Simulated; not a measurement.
# AlSnH4OCl: results and run times by method

AlSnH4OCl has 8 atoms, and is taken here with a charge of +1 and with spin multiplicity 2. A run at the r²SCAN-D4/def2-SVP level (96 basis functions) took 4.2 s, on 2 threads of an Intel Xeon Platinum 8259CL (Cascade Lake).

Neighbour distances include: Sn–Cl 2.34 Å, Al–Sn 3.15 Å, Al–O 1.63 Å, Al–H 1.63 Å. No bond of normal length joins AlSnH2OCl, H and H, which come within 0.92 Å. Single points, computed with an electronic-structure code. Settings: unrestricted. Each one ran with 2 threads of an Intel Xeon Platinum 8259CL (Cascade Lake).

| Method | Basis | Energy (hartree) | Wall time | Notes |
| --- | --- | --- | --- | --- |
| r²SCAN-D4 | def2-SVP (96 functions) | −994.00709 | 4.2 s | no search from other starts; core potential |
| HF | STO-3G (54 functions) | −6732.80064 | 5.7 s |  |

No ratio is drawn from the two times, since the runs differ in settings.

The r²SCAN-D4/def2-SVP run was launched with `dft run input.yaml --threads 2 --pin off --max-ram 4350MiB --events-out events.jsonl --progress --plain --runs-dir runs`.

Each time is the wall time of a single run on a shared host, where other jobs can slow it. The program was a development build of December 2026, and later builds may differ in speed. Unless noted, its times include a search for a lower state from other starts. Results belong to these settings; their convergence is not shown here.
